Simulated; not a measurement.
# The cost of calculations on C2H4ClNSi

C2H4ClNSi (SMILES C=C=N[SiH2]Cl) has 9 atoms, and is taken here as neutral and with spin multiplicity 1. A run at the CCSD(T)/def2-TZVPP level (233 basis functions) needed 47 s, on 4 threads of an Intel Xeon Platinum 8488C (Sapphire Rapids). Every run below took under a minute.

Neighbour distances include: Si–Cl 2.05 Å, Si–N 1.72 Å, C–N 1.21 Å, C–C 1.31 Å. Single points, run with an electronic-structure code. Each run used 4 threads of an Intel Xeon Platinum 8488C (Sapphire Rapids).

| Method | Basis | Energy (hartree) | Correlation energy (hartree) | HOMO–LUMO gap (eV) | Dipole (D) | Wall time | Notes |
| --- | --- | --- | --- | --- | --- | --- | --- |
| PBE-D4 | def2-TZVPP (233 functions) | −882.66977 | – | 3.79 | 0.43 | 1.6 s | also forces |
| r²SCAN-D4 | def2-TZVPP (233 functions) | −883.03810 | – | 4.23 | 0.46 | 2.7 s | also forces |
| B3LYP-D4 | def2-TZVPP (233 functions) | −883.22180 | – | 5.52 | 0.44 | 3.2 s | also forces |
| PBE0-D4 | def2-TZVPP (233 functions) | −882.73998 | – | 5.97 | – | 2.1 s |  |
| ωB97X-V | def2-TZVPP (233 functions) | −883.00989 | – | 10.53 | – | 4.6 s |  |
| B2PLYP | def2-TZVPP (233 functions) | −882.80835 | – | – | – | 3.5 s | 13 frozen orbitals |
| MP2 | def2-QZVPP (431 functions) | −881.96040 | −0.87254 | – | – | 13 s | 13 frozen orbitals |
| CCSD(T) | def2-TZVPP (233 functions) | −881.95087 | −0.89076 | – | – | 47 s | 13 frozen orbitals |

At the same numerical settings on the same kind of machine, r²SCAN-D4/def2-TZVPP took about 1.6 times as long as PBE-D4/def2-TZVPP, and B3LYP-D4/def2-TZVPP about 1.9 times. No ratio to PBE-D4/def2-TZVPP is drawn for the other higher levels, since the runs differ in settings.

The CCSD(T)/def2-TZVPP run was launched with `dft run in.yaml --threads 4 --pin off --events-out ev --progress --plain --max-ram 10444MiB`.

Times are wall-clock times, each measured once on a shared host, where other jobs can slow it. The times of the program are those of a development build of December 2026. Unless noted, its times include a search for a lower state from other starts. The results hold for the settings shown, and need not be converged.
